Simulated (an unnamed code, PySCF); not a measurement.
# C5H7F: results and run times by method

C5H7F (SMILES C=CC1(F)CC1) has 13 atoms, and is taken here as neutral and with spin multiplicity 1. A run at the CCSD(T)/def2-SVP level (119 basis functions) took 20 s in the unnamed code, on 2 threads of an Arm Neoverse V2.

Neighbour distances: C–F 1.37 Å, C–C 1.34 to 1.51 Å, C–H 1.09 to 1.10 Å. Single points, run with the unnamed code. Each one ran with 2 threads of an Arm Neoverse V2.

| Method | Basis | Energy (hartree) | Correlation energy (hartree) | Wall time | Notes |
| --- | --- | --- | --- | --- | --- |
| MP2 | def2-TZVPP (284 functions) | −293.97529 | −1.06777 | 9.0 s | 6 frozen orbitals |
| CCSD(T) | def2-SVP (119 functions) | −293.51228 | −0.94060 | 20 s | 6 frozen orbitals |

No ratio is drawn from the two times, since the runs differ in settings.

Another geometry was used too. Neighbour distances: C–F 1.37 Å, C–C 1.32 to 1.50 Å, C–H 1.08 Å. TDDFT calculation with polarisability, computed with PySCF 2.14.0 (with in-house routines). Settings: pcJ-1 (232 functions); density fitting; continuum solvent, acetone; PBE0 (3 singlets and 5 triplets). Result: lowest singlet excitation 6.74 eV, HOMO–LUMO gap 7.36 eV.

Neighbour distances: C–F 1.37 Å, C–C 1.32 to 1.50 Å, C–H 1.08 Å. Single point, run with the unnamed code. Settings: def2-SVP (119 functions); no search from other starts. r²SCAN-D4 took 2.2 s on 2 threads of an Arm Neoverse V2. Result: energy −294.14427 hartree, HOMO–LUMO gap 5.63 eV.

The CCSD(T)/def2-SVP run was launched with `dft run input.yaml --threads 2 --pin off --max-ram 5220MiB --events-out events.jsonl --progress --plain --runs-dir runs`.

Times are wall-clock times, each measured once on a shared host, where other jobs can slow it. The unnamed code was a development build of December 2026, and later builds may differ in speed. Unless noted, its times include a search for a lower state from other starts. The results hold for the settings shown, and need not be converged.
